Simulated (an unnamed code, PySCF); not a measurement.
The cost of calculations on C5H4N2S

C5H4N2S (SMILES C#Cc1ncc(N)s1) has 12 atoms, and is taken here as neutral and with spin multiplicity 1.

Neighbour distances include: C–S 1.74 to 1.79 Å, C–N 1.28 to 1.37 Å, C–C 1.20 to 1.39 Å, N–H 1.01 Å. Single points, run with the unnamed code. Hardware for each run: 4 threads of an Arm Neoverse V1.

Method     Basis                     Energy (hartree)  Wall time  Notes
r²SCAN-D4  def2-SVP (136 functions)  −700.00880        2.1 s      no search from other starts
HF         STO-3G (48 functions)     −689.88396        0.24 s

No ratio is drawn from the two times, since the runs differ in settings.

Another geometry was used too. Neighbour distances include: C–S 1.74 to 1.79 Å, C–N 1.28 to 1.37 Å, C–C 1.20 to 1.40 Å, N–H 1.01 Å. NMR calculation, computed with PySCF 2.14.0 (with in-house routines). Settings: pcSseg-1 (163 functions); density fitting; PBE0. Result: mean C shielding 69.0 ppm, mean H shielding 27.36 ppm, HOMO–LUMO gap 4.86 eV.

The r²SCAN-D4/def2-SVP run was launched with:
    dft run input.yaml --threads 4 --pin off --max-ram 7830MiB --events-out events.jsonl --progress --plain --runs-dir runs

Each time is the wall time of a single run on a shared host, where other jobs can slow it. The times of the unnamed code are those of a development build of December 2026. Unless noted, its times include a search for a lower state from other starts. Results belong to these settings; their convergence is not shown here.
